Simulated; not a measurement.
# Timings for Ge6Te6: PBE, RPA@PBE and more

Ge6Te6 has 12 atoms, and is taken here as neutral and with spin multiplicity 1. A run at the RPA@PBE/def2-SVP level (348 basis functions) took 8.0 s, on one NVIDIA H100 GPU and 2 threads of an AMD EPYC 7R13 (Zen 3), building on an earlier run.

Neighbour distances: Ge–Te 2.58 to 2.99 Å, Ge–Ge 2.56 to 2.91 Å. Single points, computed with an electronic-structure code. Settings: no search from other starts.

| Method | Basis | Energy (hartree) | Correlation energy (hartree) | HOMO–LUMO gap (eV) | Wall time | Hardware | Notes |
| --- | --- | --- | --- | --- | --- | --- | --- |
| PBE-D4 | def2-SVP (348 functions) | −14067.15848 | – | 0.93 | 4.4 s | 1 × NVIDIA H100 + 2 threads, AMD EPYC 7R13 (Zen 3) | core potential; started from an earlier run |
| r²SCAN-D4 | def2-TZVP (588 functions) | −14071.19167 | – | 1.08 | 7.5 s | 1 × NVIDIA H100 + 2 threads, AMD EPYC 7R13 (Zen 3) | density fitting; core potential; started from an earlier run |
| HF | STO-3G (270 functions) | −51593.66851 | – | 5.84 | 73 s | 2 threads, AMD EPYC 7R13 (Zen 3) |  |
| PBE0-D4 | def2-SVP (348 functions) | −14067.53009 | – | 2.09 | 7.5 s | 1 × NVIDIA H100 + 2 threads, AMD EPYC 7R13 (Zen 3) | core potential; started from an earlier run |
| PBE-QIDH | def2-TZVP (588 functions) | −14066.14106 | – | – | 7.0 s | 1 × NVIDIA H100 + 2 threads, AMD EPYC 7R13 (Zen 3) | 78 frozen orbitals; density fitting; core potential; started from an earlier run |
| MP2 | def2-SVP (348 functions) | −14054.92965 | −2.09037 | – | 9.5 s | 1 × NVIDIA H100 + 2 threads, AMD EPYC 7R13 (Zen 3) | 78 frozen orbitals; core potential; started from an earlier run |
| RPA@PBE | def2-SVP (348 functions) | −14055.62190 | −2.98841 | – | 8.0 s | 1 × NVIDIA H100 + 2 threads, AMD EPYC 7R13 (Zen 3) | 78 frozen orbitals; core potential; started from an earlier run |

No ratio to PBE-D4/def2-SVP is drawn for the higher levels, because of different settings or a start from an earlier run.

The RPA@PBE/def2-SVP run was launched with `dft run in.yaml --threads 2 --pin off --events-out ev --progress --plain --max-ram 22528MiB --backend cuda --devices 0, --max-vram 18GiB`.

Each time is the wall time of a single run on a shared host, where other jobs can slow it. Other jobs may have used the GPU too. The program was a development build of December 2026, and later builds may differ in speed. Results belong to these settings; their convergence is not shown here.
